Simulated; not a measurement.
# What PBE and PBE0 cost for WS4

WS4 has 5 atoms, and is taken here with a charge of −1 and with spin multiplicity 2. A run at the PBE0-D4/def2-TZVPD level (227 basis functions) took 15 s, on 4 threads of an AMD EPYC 7R43 (Zen 3). Every run below took under a minute.

Neighbour distances: W–S 2.15 to 2.40 Å, S–S 2.11 Å. Single points, run with an electronic-structure code. Settings: def2-TZVPD (227 functions); unrestricted; no search from other starts; core potential. Each one ran with 4 threads of an AMD EPYC 7R43 (Zen 3).
- PBE-D4 (started from an earlier run): 7.0 s; energy −1659.56430 hartree
- r²SCAN-D4 (started from an earlier run): 15 s; energy −1660.11665 hartree
- PBE0-D4: 15 s; energy −1659.61849 hartree

No ratio to PBE-D4 is drawn for r²SCAN-D4 or PBE0-D4, because of different settings or a start from an earlier run.

The PBE0-D4 run was launched with `dft run in.yaml --threads 4 --pin off --events-out ev --progress --plain --max-ram 4787MiB`.

Each time is the wall time of a single run on a shared host, where other jobs can slow it. The times of the program are those of a development build of December 2026. Results belong to these settings; their convergence is not shown here.
